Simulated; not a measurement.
# How long does PBE0 take for Zn2H2Cl2?

Zn2H2Cl2 has 6 atoms, and is taken here as neutral and with spin multiplicity 3, which need not be its ground state. A run at the PBE0-D4/def2-TZVP level (182 basis functions) took 20 s, on 4 threads of an Arm Neoverse V2. Every run below took under a minute.

Neighbour distances: Zn–Cl 2.33 Å, Zn–H 1.53 Å. Single points, computed with an electronic-structure code. Settings: unrestricted; no search from other starts. Each run used 4 threads of an Arm Neoverse V2.
- PBE-D4 (def2-TZVP, 182 functions; started from an earlier run): 13 s; energy −4479.41692 hartree
- r²SCAN-D4 (def2-TZVP, 182 functions; started from an earlier run): 16 s; energy −4480.23508 hartree
- HSE06-D4 (cc-pVDZ, 132 functions): 25 s; energy −4479.55772 hartree
- PBE0-D4 (def2-TZVP, 182 functions): 20 s; energy −4479.51359 hartree

No ratio to PBE-D4/def2-TZVP is drawn for r²SCAN-D4/def2-TZVP, HSE06-D4/cc-pVDZ or PBE0-D4/def2-TZVP, because of different settings or a start from an earlier run.

The PBE0-D4/def2-TZVP run was launched with `dft run in.yaml --threads 4 --pin off --events-out ev --progress --plain --max-ram 3916MiB`.

Each time is the wall time of a single run on a host shared with other jobs, which makes it rough. The times of the program are those of a development build of December 2026. Results belong to these settings; their convergence is not shown here.
